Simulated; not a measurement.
# How long does CCSD(T) take for CH3FNP?

CH3FNP (SMILES FC=NP) has 7 atoms, and is taken here as neutral and with spin multiplicity 1. A run at the CCSD(T)/def2-TZVPP level (177 basis functions) needed 22 s, on 2 threads of an Intel Xeon Platinum 8581C (Emerald Rapids). Every run below took under a minute.

Neighbour distances include: P–N 1.74 Å, C–F 1.33 Å, C–N 1.24 Å, P–H 1.42 Å. Single points, run with an electronic-structure code. Hardware for each run: 2 threads of an Intel Xeon Platinum 8581C (Emerald Rapids).

| Method | Basis | Energy (hartree) | Correlation energy (hartree) | HOMO–LUMO gap (eV) | Dipole (D) | Wall time | Notes |
| --- | --- | --- | --- | --- | --- | --- | --- |
| LDA | def2-TZVPP (177 functions) | −533.22148 | – | 4.07 | – | 0.70 s |  |
| revPBE-D4 | def2-TZVPP (177 functions) | −535.81623 | – | 4.25 | – | 0.85 s |  |
| B97M-V | def2-TZVPP (177 functions) | −535.79060 | – | 4.89 | – | 3.4 s |  |
| r²SCAN-D4 | def2-TZVPP (177 functions) | −535.80363 | – | 4.66 | 1.35 | 2.1 s | also forces |
| HSE06-D4 | def2-TZVPP (177 functions) | −535.57604 | – | 5.78 | – | 1.6 s |  |
| PBE0-D4 | def2-TZVPP (177 functions) | −535.59200 | – | 6.57 | – | 1.1 s |  |
| r²SCAN0-D4 | def2-TZVPP (177 functions) | −535.77023 | – | 6.86 | – | 1.9 s |  |
| PBE-QIDH | def2-TZVPP (177 functions) | −535.47256 | – | – | – | 2.4 s | 8 frozen orbitals |
| MP2 | def2-TZVPD (184 functions) | −535.05943 | −0.74928 | – | – | 5.5 s | 8 frozen orbitals; also forces |
| RPA@PBE | def2-TZVPP (177 functions) | −535.46667 | −1.21135 | – | – | 2.1 s | 8 frozen orbitals |
| CCSD(T) | def2-TZVPP (177 functions) | −535.12427 | −0.81440 | – | – | 22 s | 8 frozen orbitals |

At the same numerical settings on the same kind of machine, PBE-QIDH/def2-TZVPP took about 0.70 times as long as B97M-V/def2-TZVPP, RPA@PBE/def2-TZVPP about 0.62 times and CCSD(T)/def2-TZVPP about 6.5 times. A ratio under one can come from fewer iterations or a quieter host. No ratio to B97M-V/def2-TZVPP is drawn for MP2/def2-TZVPD, since the runs differ in settings.

The CCSD(T)/def2-TZVPP run was launched with `dft run in.yaml --threads 2 --pin off --events-out ev --progress --plain --max-ram 4352MiB`.

Each time is the wall time of a single run on a host shared with other jobs, which makes it rough. The times of the program are those of a development build of December 2026. Unless noted, its times include a search for a lower state from other starts. The results hold for the settings shown, and need not be converged.
